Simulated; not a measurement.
# How long does r²SCAN take for C3H8MgO?

C3H8MgO has 13 atoms, and is taken here as neutral and with spin multiplicity 1. A run at the r²SCAN-D4/def2-SVP level (114 basis functions) took 7.6 s, on 2 threads of an Intel Xeon at 2.5 GHz (Skylake/Cascade Lake). Every run below took under ten seconds.

Neighbour distances include: Mg–O 1.69 Å, Mg–C 2.06 to 2.70 Å, C–C 1.51 to 1.52 Å, Mg–H 2.08 Å. Single points, computed with an electronic-structure code. Each run used 2 threads of an Intel Xeon at 2.5 GHz (Skylake/Cascade Lake).

| Method | Basis | Energy (hartree) | Wall time | Notes |
| --- | --- | --- | --- | --- |
| r²SCAN-D4 | def2-SVP (114 functions) | −394.08157 | 7.6 s | no search from other starts |
| HF | STO-3G (37 functions) | −387.81043 | 1.0 s |  |

No cost ratio is given, since the runs differ in settings.

The r²SCAN-D4/def2-SVP run was launched with `dft run input.yaml --threads 2 --pin off --max-ram 4350MiB --events-out events.jsonl --progress --plain --runs-dir runs`.

Each time is the wall time of a single run on a host shared with other jobs, which makes it rough. The times of the program are those of a development build of December 2026. Unless noted, its times include a search for a lower state from other starts. Results belong to these settings; their convergence is not shown here.
